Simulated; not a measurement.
# B2SiH4: results and run times by method

B2SiH4 has 7 atoms, and is taken here as neutral and with spin multiplicity 1. A run at the r²SCAN-D4/def2-SVP level (66 basis functions) finished in 0.82 s, on 2 threads of an Arm Neoverse V1. Every run below took under ten seconds.

Neighbour distances: B–Si 1.79 Å, B–B 1.47 Å, Si–H 1.47 Å, B–H 1.16 Å. No bond of normal length joins B2SiH2, H and H, which come within 0.79 Å. Single points, computed with an electronic-structure code. Each one ran with 2 threads of an Arm Neoverse V1.

| Method | Basis | Energy (hartree) | Wall time | Notes |
| --- | --- | --- | --- | --- |
| r²SCAN-D4 | def2-SVP (66 functions) | −341.17780 | 0.82 s | no search from other starts |
| HF | STO-3G (23 functions) | −336.31062 | 0.28 s |  |

No cost ratio is given, since the runs differ in settings.

The r²SCAN-D4/def2-SVP run was launched with `dft run input.yaml --threads 2 --pin off --max-ram 4350MiB --events-out events.jsonl --progress --plain --runs-dir runs`.

Each time is the wall time of a single run on a shared host, where other jobs can slow it. The program was a development build of December 2026, and later builds may differ in speed. Unless noted, its times include a search for a lower state from other starts. Results belong to these settings; their convergence is not shown here.
